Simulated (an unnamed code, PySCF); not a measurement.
# CH11NSi4 at 4 levels of theory: results, times and hardware

CH11NSi4 (SMILES CN1[SiH2][SiH]([SiH3])[SiH2]1) has 17 atoms, and is taken here as neutral and with spin multiplicity 1. A run at the CCSD(T)/def2-SVP level (155 basis functions) took 28 s in the unnamed code, on 4 threads of an Arm Neoverse V1.

Neighbour distances include: Si–Si 2.34 to 2.36 Å, Si–N 1.77 Å, C–N 1.46 Å, Si–H 1.50 to 1.51 Å. Single points, run with the unnamed code. Each run used 4 threads of an Arm Neoverse V1.
- MP2 (def2-TZVPP, 384 functions; 22 frozen orbitals): 13 s; energy −1255.42930 hartree, correlation energy −0.87747 hartree
- CCSD(T) (def2-SVP, 155 functions; 22 frozen orbitals): 28 s; energy −1254.85715 hartree, correlation energy −0.82296 hartree

No ratio is drawn from the two times, since the runs differ in settings.

Another geometry was used too. Neighbour distances include: Si–Si 2.31 to 2.34 Å, Si–N 1.75 Å, C–N 1.44 Å, Si–H 1.46 to 1.48 Å. NMR calculation with field gradients, run with PySCF 2.14.0 (with in-house routines). Settings: pcSseg-1 (185 functions); density fitting; PBE0. Result: mean C shielding 144.2 ppm, mean H shielding 27.61 ppm, HOMO–LUMO gap 5.87 eV.

Neighbour distances include: Si–Si 2.31 to 2.34 Å, Si–N 1.75 Å, C–N 1.44 Å, Si–H 1.46 to 1.48 Å. Single point, run with the unnamed code. Settings: def2-SVP (155 functions); no search from other starts. r²SCAN-D4 took 2.9 s on 4 threads of an Arm Neoverse V1. Result: energy −1256.86139 hartree.

The CCSD(T)/def2-SVP run was launched with `dft run input.yaml --threads 4 --pin off --max-ram 7830MiB --events-out events.jsonl --progress --plain --runs-dir runs`.

Each time is the wall time of a single run on a host shared with other jobs, which makes it rough. The unnamed code was a development build of December 2026, and later builds may differ in speed. Unless noted, its times include a search for a lower state from other starts. The results hold for the settings shown, and need not be converged.
